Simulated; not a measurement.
# The cost of calculations on CAuIO

CAuIO has 4 atoms, and is taken here as neutral and with spin multiplicity 1. A run at the CCSD(T)/def2-TZVPP level (168 basis functions) needed 2.2 min, on 2 threads of an Intel Xeon Platinum 8375C (Ice Lake), building on an earlier run. Every run below took under five minutes.

Neighbour distances: Au–I 2.55 Å, Au–C 1.93 Å, C–O 1.13 Å. Single points, computed with an electronic-structure code. Settings: no search from other starts; core potential; started from an earlier run. Each one ran with 2 threads of an Intel Xeon Platinum 8375C (Ice Lake).

| Method | Basis | Energy (hartree) | Correlation energy (hartree) | HOMO–LUMO gap (eV) | Dipole (D) | Wall time | Notes |
| --- | --- | --- | --- | --- | --- | --- | --- |
| PBE-D4 | def2-TZVP (152 functions) | −546.81987 | – | 2.98 | – | 2.4 s |  |
| revPBE-D4 | def2-TZVP (152 functions) | −547.01149 | – | 3.00 | – | 2.3 s |  |
| B97M-V | def2-TZVP (152 functions) | −546.84902 | – | 3.33 | – | 7.5 s |  |
| r²SCAN-D4 | def2-TZVP (152 functions) | −547.02595 | – | 3.34 | 3.23 | 4.7 s | also forces |
| HF | def2-TZVP (152 functions) | −544.31332 | – | 10.07 | – | 3.1 s |  |
| B3LYP-D4 | def2-TZVP (152 functions) | −547.05188 | – | 4.32 | – | 3.4 s |  |
| HSE06-D4 | def2-TZVP (152 functions) | −546.78163 | – | 4.01 | – | 3.8 s |  |
| ωB97M-V | def2-TZVP (152 functions) | −546.77076 | – | 8.69 | – | 10 s |  |
| B2PLYP | def2-TZVP (152 functions) | −546.46861 | – | – | – | 6.5 s | 6 frozen orbitals |
| MP2 | def2-TZVP (152 functions) | −545.62454 | −1.31121 | – | – | 3.8 s | 6 frozen orbitals |
| RPA@PBE | def2-TZVP (152 functions) | −545.96950 | −1.72052 | – | – | 6.0 s | 6 frozen orbitals |
| CCSD(T) | def2-TZVPP (168 functions) | −545.78064 | −1.46621 | – | – | 2.2 min | 6 frozen orbitals |

No ratio to PBE-D4/def2-TZVP is drawn for the higher levels, because of different settings or a start from an earlier run.

The CCSD(T)/def2-TZVPP run was launched with `dft run in.yaml --threads 2 --pin off --events-out ev --progress --plain --max-ram 4352MiB`.

Each time is the wall time of a single run on a host shared with other jobs, which makes it rough. The times of the program are those of a development build of December 2026. Results belong to these settings; their convergence is not shown here.
